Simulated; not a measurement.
CuSi26C27 at 2 levels of theory: results, times and hardware

The system is a supercell of composition CuSi26C27 with a charge of −2 per cell. A run at the HSE06 level (54 atoms, 1×1×1 shifted k mesh) needed 2.1 min, on 8 threads of an AMD EPYC 7R43 (Zen 3), building on an earlier run. Every run below took under five minutes.

Cell: 54 atoms, edges of 9.291 Å, angles of 60°, 10.50 Å³ per atom. Single points with forces, computed with an electronic-structure code. Settings: spin-polarised; total moment held. Hardware for each run: 8 threads of an AMD EPYC 7R43 (Zen 3).

Method  Basis                         k mesh         Gap (eV)  Largest force (eV/Å)  Net moment (μB)  Wall time  Notes
r²SCAN  PAW (an earlier set), 500 eV  2×2×2 shifted  none      0.100                 1.00             62 s
HSE06   PAW (an earlier set), 420 eV  1×1×1 shifted  –         0.692                 –                2.1 min    started from an earlier run; also populations, field gradients and analysis of states

No ratio is drawn from the two times, since the runs differ in settings. At one k point in this cell, the results of HSE06 may be off.

The HSE06 run was launched with:
    dft run input.yaml --threads 8 --pin off --max-ram 18841MiB --backend cpu --events-out ev --progress --plain --runs-dir out

Each time is the wall time of a single run on a shared host, where other jobs can slow it. The program was a development build of December 2026, and later builds may differ in speed. With spin, its times can include a search for a lower state. The 1×1×1 mesh is coarse, and a denser one would cost more. The results hold for the settings shown, and need not be converged.
